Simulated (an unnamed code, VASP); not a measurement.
Cd32HO32 at 2 levels of theory: results, times and hardware

The system is a supercell of composition Cd32HO32 with a charge of +1 per cell. A relaxation of the atoms at the HSE06 level (65 atoms, 1×1×1 shifted k mesh) finished in 28 s in the unnamed code, on one NVIDIA GB200 GPU and 8 threads of an Arm Neoverse V2.

Starting cell: 65 atoms, edges of 9.381 Å, angles of 90°, 12.70 Å³ per atom. Relaxation of the atoms, run with the unnamed code. Further output: populations and analysis of states. Settings: plane waves to 420 eV with PAW; a 1×1×1 shifted k mesh; no spin polarisation; symmetry off. HSE06 took 28 s on one NVIDIA GB200 GPU and 8 threads of an Arm Neoverse V2. Result: gap 2.34 eV.

The cell is the same as at the start above. Single point with forces and stress, computed with VASP 6.6.1. Settings: plane waves to 520 eV with PAW (Cd, H, O); a 1×1×1 shifted k mesh; no spin polarisation; symmetry off; PBEsol. Result: largest force 0.136 eV/Å.

The HSE06 run was launched with:
    dft run in.yaml --threads 8 --pin off --max-ram 118750MiB --runs-dir r --events-out ev --progress --plain --backend cuda --devices 0, --max-vram 170GiB

Each time is the wall time of a single run on a host shared with other jobs, which makes it rough. Other jobs may have used the GPU too. The unnamed code was a development build of December 2026, and later builds may differ in speed. Gaps lie between the cell's highest filled and lowest empty level on the k mesh. Results belong to these settings; their convergence is not shown here.
